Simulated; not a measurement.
# Si2H2O2Cl at 3 levels of theory: results, times and hardware

Si2H2O2Cl has 7 atoms, and is taken here as neutral and with spin multiplicity 2. A run at the CCSD(T)/def2-SVP level (92 basis functions) finished in 16 s, on 2 threads of an Arm Neoverse V2. Every run below took under a minute.

Neighbour distances: Si–Cl 2.07 Å, Si–Si 2.41 Å, Si–O 1.70 Å, Si–H 1.48 Å. Single points, run with an electronic-structure code. Settings: unrestricted. Each one ran with 2 threads of an Arm Neoverse V2.
- MP2 (def2-TZVPP, 216 functions; 17 frozen orbitals): 7.8 s; energy −1189.39637 hartree, correlation energy −0.86041 hartree
- CCSD(T) (def2-SVP, 92 functions; 17 frozen orbitals): 16 s; energy −1188.66619 hartree, correlation energy −0.70958 hartree

No ratio is drawn from the two times, since the runs differ in settings.

Another geometry was used too. Neighbour distances: Si–Cl 1.99 Å, Si–Si 2.42 Å, Si–O 1.67 to 1.68 Å, Si–H 1.44 Å. Single point, computed with an electronic-structure code. Settings: def2-SVP (92 functions); unrestricted; no search from other starts. r²SCAN-D4 took 3.6 s on 2 threads of an Arm Neoverse V2. Result: energy −1190.37190 hartree.

The CCSD(T)/def2-SVP run was launched with `dft run input.yaml --threads 2 --pin off --max-ram 4350MiB --events-out events.jsonl --progress --plain --runs-dir runs`.

Each time is the wall time of a single run on a shared host, where other jobs can slow it. The program was a development build of December 2026, and later builds may differ in speed. Unless noted, its times include a search for a lower state from other starts. The results hold for the settings shown, and need not be converged.
